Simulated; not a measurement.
# The cost of calculations on BaF2

The system is a crystal of composition BaF2. A relaxation of cell and atoms at the r²SCAN level (3 atoms, 6×6×4 k mesh) took 32 s, on 1 thread of a virtual AMD Turin (Zen 5). Every run below took under a minute.

Starting cell: 3 atoms, space group P6/mmm, edges of 3.969, 3.969 and 4.286 Å, angles of 90°, 90° and 120°, 19.49 Å³ per atom. Relaxations of cell and atoms, computed with an electronic-structure code. Settings: no spin polarisation.

| Method | Basis | k mesh | Relaxed volume (Å³/atom) | Gap (eV) | Wall time | Hardware |
| --- | --- | --- | --- | --- | --- | --- |
| PBE | PAW, 420 eV | 12×12×6 | 16.77 | 3.49 | 57 s | 1 thread, Intel Xeon Platinum 8488C (Sapphire Rapids) |
| r²SCAN | PAW, 500 eV | 6×6×4 | 16.16 | 4.05 | 32 s | 1 thread, virtual AMD Turin (Zen 5) |

No cost ratio is given, since the runs differ in hardware and settings.

The r²SCAN run was launched with `dft run input.yaml --threads 1 --pin off --max-ram 3072MiB --backend cpu --events-out ev --progress --plain --runs-dir out`.

Times are wall-clock times, each measured once on a host shared with other jobs, which makes it rough. The times of the program are those of a development build of December 2026. Gaps are read on the k mesh, which can miss the band edges. Results belong to these settings; their convergence is not shown here.
